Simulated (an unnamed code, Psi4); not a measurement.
# What HF and CAM-B3LYP cost for CH7NOSi

CH7NOSi has 11 atoms, and is taken here with a charge of +1 and with spin multiplicity 2. A run at the CAM-B3LYP/def2-SVPD level (143 basis functions) needed 34 s in Psi4, on 1 thread of an Intel Xeon Platinum 8259CL (Cascade Lake).

Neighbour distances include: Si–N 1.74 Å, C–O 1.41 Å, C–N 1.43 Å, Si–H 1.49 Å. Single point, computed with Psi4 1.11. Settings: def2-SVPD (143 functions); unrestricted; density fitting. CAM-B3LYP took 34 s on 1 thread of an Intel Xeon Platinum 8259CL (Cascade Lake). Result: energy −461.17132 hartree.

Another geometry was used too. Neighbour distances include: Si–N 1.75 Å, C–O 1.43 Å, C–N 1.45 Å, Si–H 1.49 Å. Single point, run with the unnamed code. Settings: 3-21G (54 functions); unrestricted. HF result: energy −457.40135 hartree.

The CAM-B3LYP/def2-SVPD run was launched with `python job.py`.

Times are wall-clock times, each measured once on a host shared with other jobs, which makes it rough. Results belong to these settings; their convergence is not shown here.
